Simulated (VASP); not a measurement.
# Timings for PuPd3: PBE and r²SCAN

The system is a crystal of composition PuPd3. A run at the r²SCAN level (4 atoms, 6×6×6 k mesh) took 50 min in VASP, with 1 MPI rank on an Intel Xeon Platinum 8488C (Sapphire Rapids).

Cell: 4 atoms, space group Pm-3m, edges of 4.129 Å, angles of 90°, 17.59 Å³ per atom. Single points, run with VASP 6.6.1. Each run used 1 MPI rank on an Intel Xeon Platinum 8488C (Sapphire Rapids).

| Method | Basis | k mesh | Gap (eV) | Pressure (GPa) | Net moment (μB) | Wall time | Notes |
| --- | --- | --- | --- | --- | --- | --- | --- |
| PBE | PAW (Pd, Pu), 510 eV | 8×8×8 | none | 0.1 | 0.07 | 3.6 min | spin-polarised; also populations and fields on a grid |
| r²SCAN | PAW (Pd, Pu), 800 eV | 6×6×6 | none | −3.1 | – | 50 min | no spin polarisation; symmetry off |

No cost ratio is given, since the runs differ in settings. The time of r²SCAN includes a first step with PBE, which took 36 min.

Each step of the r²SCAN run was launched with `mpirun -np 1 vasp_std > vasp.out`.

Times are wall-clock times, each measured once on a shared host, where other jobs can slow it. Some runs may not have reached the lowest state. The results hold for the settings shown, and need not be converged.
